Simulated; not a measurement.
# BSi2ClF: results and run times by method

BSi2ClF (SMILES F[Si](=[Si])[B]Cl) has 5 atoms, and is taken here as neutral and with spin multiplicity 2. A run at the r²SCAN-D4/def2-SVP level (82 basis functions) finished in 5.1 s, on 1 thread of an Intel Xeon Platinum 8488C (Sapphire Rapids). Every run below took under ten seconds.

Neighbour distances: Si–Si 2.22 Å, Si–F 1.68 Å, B–Cl 1.70 Å, B–Si 1.86 Å. Single points, computed with an electronic-structure code. Settings: unrestricted. Each run used 1 thread of an Intel Xeon Platinum 8488C (Sapphire Rapids).

| Method | Basis | Energy (hartree) | Wall time | Notes |
| --- | --- | --- | --- | --- |
| r²SCAN-D4 | def2-SVP (82 functions) | −1163.23352 | 5.1 s | no search from other starts |
| HF | STO-3G (37 functions) | −1148.04980 | 4.5 s |  |

No ratio is drawn from the two times, since the runs differ in settings. ⟨S²⟩ of the unrestricted determinant reaches 1.59, against 0.75 for a pure spin state.

The r²SCAN-D4/def2-SVP run was launched with `dft run input.yaml --threads 1 --pin off --max-ram 2610MiB --events-out events.jsonl --progress --plain --runs-dir runs`.

Times are wall-clock times, each measured once on a host shared with other jobs, which makes it rough. The times of the program are those of a development build of December 2026. Unless noted, its times include a search for a lower state from other starts. The results hold for the settings shown, and need not be converged.
